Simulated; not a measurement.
# What HF and B3LYP cost for SiN2H6O2

SiN2H6O2 (SMILES N[Si](N)(O)O) has 11 atoms, and is taken here as neutral and with spin multiplicity 3, which need not be its ground state. A run at the B3LYP/6-31G* level (91 basis functions) finished in 15 s, on 1 thread of an AMD EPYC 9R45 (Zen 5).

Neighbour distances: Si–O 1.65 Å, Si–N 1.70 Å, O–H 0.96 Å, N–H 1.00 to 1.01 Å. Single points, computed with an electronic-structure code. Settings: unrestricted. Hardware for each run: 1 thread of an AMD EPYC 9R45 (Zen 5).

| Method | Basis | Energy (hartree) | Wall time |
| --- | --- | --- | --- |
| HF | 3-21G (61 functions) | −547.97872 | 2.2 s |
| B3LYP | 6-31G* (91 functions) | −552.95070 | 15 s |

No cost ratio is given, since the runs differ in settings.

The B3LYP/6-31G* run was launched with `dft run run.yaml --threads 1 --pin off --max-ram 2610MiB --events-out events.jsonl --progress --plain --runs-dir runs`.

Each time is the wall time of a single run on a host shared with other jobs, which makes it rough. The times of the program are those of a development build of December 2026. Unless noted, its times include a search for a lower state from other starts. The results hold for the settings shown, and need not be converged.
